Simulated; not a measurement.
# How long does r²SCAN take for Cu27O?

The system is a slab of composition Cu27O. A run at the r²SCAN+rVV10 level (28 atoms, 4×4×1 k mesh) finished in 2.7 min, on 8 threads of an Intel Xeon Platinum 8375C (Ice Lake). Every run below took under five minutes.

Cell: 28 atoms, edges of 7.658, 7.658 and 20.668 Å, angles of 90°, 90° and 60°. Single points with forces, run with an electronic-structure code. Settings: a 4×4×1 k mesh; no spin polarisation. Each run used 8 threads of an Intel Xeon Platinum 8375C (Ice Lake).

| Method | Basis | Gap (eV) | Largest force (eV/Å) | Wall time |
| --- | --- | --- | --- | --- |
| LDA | PAW, 420 eV | none | 1.009 | 63 s |
| PBEsol | PAW, 420 eV | none | 0.458 | 64 s |
| r²SCAN+rVV10 | PAW, 500 eV | none | 0.507 | 2.7 min |

No ratio to LDA is drawn for r²SCAN+rVV10, since the runs differ in settings.

The r²SCAN+rVV10 run was launched with `dft run input.yaml --threads 8 --pin off --max-ram 15360MiB --backend cpu --events-out ev --progress --plain --runs-dir out`.

Each time is the wall time of a single run on a host shared with other jobs, which makes it rough. The times of the program are those of a development build of December 2026. Results belong to these settings; their convergence is not shown here.
